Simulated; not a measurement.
# How long does CCSD(T) take for C5H4BNO?

C5H4BNO (SMILES Bc1ocnc1C#C) has 12 atoms, and is taken here as neutral and with spin multiplicity 1. A run at the CCSD(T)/def2-SVP level (132 basis functions) finished in 32 s, on 2 threads of an Arm Neoverse V2.

Neighbour distances include: C–O 1.33 to 1.39 Å, C–N 1.30 to 1.38 Å, C–C 1.21 to 1.42 Å, B–C 1.52 Å. Single points, run with an electronic-structure code. Hardware for each run: 2 threads of an Arm Neoverse V2.

| Method | Basis | Energy (hartree) | Correlation energy (hartree) | Wall time | Notes |
| --- | --- | --- | --- | --- | --- |
| MP2 | def2-TZVPP (304 functions) | −346.98146 | −1.28370 | 11 s | 8 frozen orbitals |
| CCSD(T) | def2-SVP (132 functions) | −346.43678 | −1.13340 | 32 s | 8 frozen orbitals |

No cost ratio is given, since the runs differ in settings.

Another geometry was used too. Neighbour distances include: C–O 1.32 to 1.37 Å, C–N 1.29 to 1.37 Å, C–C 1.20 to 1.40 Å, B–C 1.52 Å. Single point, run with an electronic-structure code. Settings: def2-SVP (132 functions); no search from other starts. r²SCAN-D4 took 2.4 s on 2 threads of an Arm Neoverse V2. Result: energy −347.20490 hartree, HOMO–LUMO gap 3.46 eV.

The CCSD(T)/def2-SVP run was launched with `dft run input.yaml --threads 2 --pin off --max-ram 5220MiB --events-out events.jsonl --progress --plain --runs-dir runs`.

Each time is the wall time of a single run on a shared host, where other jobs can slow it. The program was a development build of December 2026, and later builds may differ in speed. Unless noted, its times include a search for a lower state from other starts. The results hold for the settings shown, and need not be converged.
